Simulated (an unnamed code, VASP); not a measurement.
# NaHF2 at 2 levels of theory: results, times and hardware

The system is a crystal of composition NaHF2. A relaxation of cell and atoms at the r²SCAN+rVV10 level (8 atoms, 6×6×6 k mesh) took 30 s in the unnamed code, on 4 threads of an Arm Neoverse V1.

Starting cell: 8 atoms, space group I4_1/amd, edges of 4.892 Å, angles of 116.9°, 116.9° and 95.4°, 10.78 Å³ per atom. Relaxation of cell and atoms, computed with the unnamed code. Settings: plane waves to 500 eV with PAW; a 6×6×6 k mesh; no spin polarisation. r²SCAN+rVV10 took 30 s on 4 threads of an Arm Neoverse V1. Result: relaxed volume 10.07 Å³/atom, gap 6.61 eV.

The cell is the same as at the start above. Single point with forces and stress, run with VASP 6.6.1. Settings: plane waves to 600 eV with PAW (F, H, Na_pv); a 6×6×6 k mesh; no spin polarisation; PBEsol with 1 MPI rank on an AMD EPYC (Zen 3). Result: gap 5.64 eV, pressure −0.1 GPa, largest force 0.050 eV/Å.

The r²SCAN+rVV10 run was launched with `dft run input.yaml --threads 4 --pin off --max-ram 4608MiB --backend cpu --events-out ev --progress --plain --runs-dir out`.

Times are wall-clock times, each measured once on a host shared with other jobs, which makes it rough. The times of the unnamed code are those of a development build of December 2026. Gaps are read on the k mesh, which can miss the band edges. The results hold for the settings shown, and need not be converged.
